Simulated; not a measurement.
Si2PH5F at 2 levels of theory: results, times and hardware

Si2PH5F (SMILES F[SiH]P[SiH3]) has 9 atoms, and is taken here as neutral and with spin multiplicity 2. A run at the r²SCAN-D4/def2-SVP level (93 basis functions) finished in 2.3 s, on 2 threads of an Intel Xeon 6975P-C (Granite Rapids).

Neighbour distances: Si–P 2.24 Å, Si–F 1.63 Å, P–H 1.38 Å, Si–H 1.46 to 1.47 Å. Single points, computed with an electronic-structure code. Settings: unrestricted. Each run used 2 threads of an Intel Xeon 6975P-C (Granite Rapids).

Method     Basis                    Energy (hartree)  Wall time  Notes
r²SCAN-D4  def2-SVP (93 functions)  −1022.70487       2.3 s      no search from other starts
HF         STO-3G (37 functions)    −1009.05544       0.24 s

No cost ratio is given, since the runs differ in settings.

The r²SCAN-D4/def2-SVP run was launched with:
    dft run input.yaml --threads 2 --pin off --max-ram 4350MiB --events-out events.jsonl --progress --plain --runs-dir runs

Times are wall-clock times, each measured once on a shared host, where other jobs can slow it. The program was a development build of December 2026, and later builds may differ in speed. Unless noted, its times include a search for a lower state from other starts. The results hold for the settings shown, and need not be converged.
